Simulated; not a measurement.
# What PBE and MP2 cost for C4H12OTc

C4H12OTc has 18 atoms, and is taken here with a charge of −1 and with spin multiplicity 3, which need not be its ground state. A run at the MP2/def2-TZVPD level (336 basis functions) took 21 s, on 4 threads of an Intel Xeon Platinum 8488C (Sapphire Rapids), building on an earlier run. Every run below took under a minute.

Neighbour distances: Tc–O 1.73 Å, Tc–C 2.11 to 2.21 Å, C–H 1.11 to 1.12 Å. Single points, computed with an electronic-structure code. Settings: unrestricted; no search from other starts; started from an earlier run. Hardware for each run: 4 threads of an Intel Xeon Platinum 8488C (Sapphire Rapids).

| Method | Basis | Energy (hartree) | Correlation energy (hartree) | Wall time | Notes |
| --- | --- | --- | --- | --- | --- |
| PBE-D4 | def2-TZVPD (336 functions) | −315.54618 | – | 6.5 s | core potential |
| r²SCAN-D4 | def2-TZVPD (336 functions) | −315.71455 | – | 11 s | core potential |
| HF | STO-3G (64 functions) | −4393.53737 | – | 2.2 s |  |
| CAM-B3LYP-D4 | def2-TZVPD (336 functions) | −315.62852 | – | 17 s | core potential |
| HSE06-D4 | def2-TZVPD (336 functions) | −315.49016 | – | 12 s | core potential |
| PBE0-D4 | def2-TZVPD (336 functions) | −315.50576 | – | 13 s | core potential |
| B2PLYP | def2-TZVPD (336 functions) | −315.46272 | – | 21 s | 5 frozen orbitals; core potential |
| MP2 | def2-TZVPD (336 functions) | −314.92269 | −1.51385 | 21 s | 5 frozen orbitals; core potential |

No ratio to PBE-D4/def2-TZVPD is drawn for the higher levels, because of a start from an earlier run. The highest filled level lies above zero in at least one run, where the extra charge is then held only by the finite basis. ⟨S²⟩ of the unrestricted determinant reaches 2.79, against 2.00 for a pure spin state.

The MP2/def2-TZVPD run was launched with `dft run in.yaml --threads 4 --pin off --events-out ev --progress --plain --max-ram 8704MiB`.

Times are wall-clock times, each measured once on a host shared with other jobs, which makes it rough. The times of the program are those of a development build of December 2026. The results hold for the settings shown, and need not be converged.
